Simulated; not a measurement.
# How long does CCSD(T) take for PS3?

PS3 has 4 atoms, and is taken here as neutral and with spin multiplicity 4, which need not be its ground state. A run at the CCSD(T)/def2-TZVPP level (168 basis functions) took 70 s, on 4 threads of an Arm Neoverse V1, building on an earlier run. Every run below took under five minutes.

Neighbour distances: S–S 1.93 Å, P–S 1.95 to 2.27 Å. Single points, run with an electronic-structure code. Settings: unrestricted; no search from other starts. Hardware for each run: 4 threads of an Arm Neoverse V1.

| Method | Basis | Energy (hartree) | Correlation energy (hartree) | Wall time | Notes |
| --- | --- | --- | --- | --- | --- |
| PBE-D4 | def2-TZVP (148 functions) | −1535.30416 | – | 1.6 s | started from an earlier run |
| revPBE-D4 | def2-TZVP (148 functions) | −1535.69666 | – | 1.9 s | started from an earlier run |
| r²SCAN-D4 | def2-TZVP (148 functions) | −1535.84990 | – | 4.5 s | started from an earlier run |
| HF | STO-3G (36 functions) | −1516.39110 | – | 0.15 s |  |
| B3LYP-D4 | def2-TZVP (148 functions) | −1536.02162 | – | 2.9 s | started from an earlier run |
| BHLYP-D4 | def2-TZVP (148 functions) | −1535.93392 | – | 3.7 s | started from an earlier run |
| PBE0-D4 | def2-TZVP (148 functions) | −1535.40675 | – | 2.9 s | started from an earlier run |
| B2PLYP | def2-TZVP (148 functions) | −1535.43562 | – | 4.6 s | 20 frozen orbitals; started from an earlier run |
| MP2 | def2-TZVP (148 functions) | −1533.93396 | −0.58505 | 2.0 s | 20 frozen orbitals; started from an earlier run |
| RPA@PBE | def2-TZVP (148 functions) | −1534.32693 | −1.05668 | 2.7 s | 20 frozen orbitals; started from an earlier run |
| CCSD(T) | def2-TZVPP (168 functions) | −1534.04948 | −0.70026 | 70 s | 20 frozen orbitals; started from an earlier run |

No ratio to PBE-D4/def2-TZVP is drawn for the higher levels, because of different settings or a start from an earlier run. The T1 diagnostic reaches 0.053, so coupled cluster is less dependable here than usual.

The CCSD(T)/def2-TZVPP run was launched with `dft run in.yaml --threads 4 --pin off --events-out ev --progress --plain --max-ram 3916MiB`.

Each time is the wall time of a single run on a shared host, where other jobs can slow it. The times of the program are those of a development build of December 2026. The results hold for the settings shown, and need not be converged.
